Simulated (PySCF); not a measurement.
Timings for C7H4F4: LDA and ωB97X

C7H4F4 has 15 atoms, and is taken here as neutral and with spin multiplicity 1. A run at the ωB97X-D3(BJ)/ma-def2-SVP level (218 basis functions) needed 19 s in PySCF, on 1 thread of an Arm Neoverse V2.

Neighbour distances: C–F 1.28 to 1.32 Å, C–C 1.37 to 1.52 Å, C–H 1.09 Å. Single points, run with PySCF 2.14.0 (with in-house routines). Settings: density fitting. Hardware for each run: 1 thread of an Arm Neoverse V2.

Method        Basis                        Energy (hartree)  HOMO–LUMO gap (eV)  Dipole (D)  Wall time
LDA           cc-pVDZ (174 functions)      −663.59250        4.42                1.23        19 s
ωB97X-D3(BJ)  ma-def2-SVP (218 functions)  −668.19974        10.55               1.29        19 s

No cost ratio is given, since the runs differ in settings.

Times are wall-clock times, each measured once on a shared host, where other jobs can slow it. The results hold for the settings shown, and need not be converged.
